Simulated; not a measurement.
# How long does r²SCAN take for GaGe2H3?

GaGe2H3 (SMILES [GaH]1[GeH]=[GeH]1) has 6 atoms, and is taken here as neutral and with spin multiplicity 1. A run at the r²SCAN-D4/def2-SVP level (111 basis functions) needed 1.9 s, on 2 threads of an Arm Neoverse V2.

Neighbour distances: Ge–Ge 2.55 Å, Ga–Ge 2.45 to 2.91 Å, Ge–H 1.64 to 1.65 Å, Ga–H 1.77 Å. Single points, run with an electronic-structure code. Each run used 2 threads of an Arm Neoverse V2.

| Method | Basis | Energy (hartree) | Wall time | Notes |
| --- | --- | --- | --- | --- |
| r²SCAN-D4 | def2-SVP (111 functions) | −6079.81244 | 1.9 s | no search from other starts |
| HF | STO-3G (57 functions) | −6005.95445 | 0.76 s |  |

No ratio is drawn from the two times, since the runs differ in settings.

The r²SCAN-D4/def2-SVP run was launched with `dft run input.yaml --threads 2 --pin off --max-ram 4350MiB --events-out events.jsonl --progress --plain --runs-dir runs`.

Each time is the wall time of a single run on a host shared with other jobs, which makes it rough. The times of the program are those of a development build of December 2026. Unless noted, its times include a search for a lower state from other starts. Results belong to these settings; their convergence is not shown here.
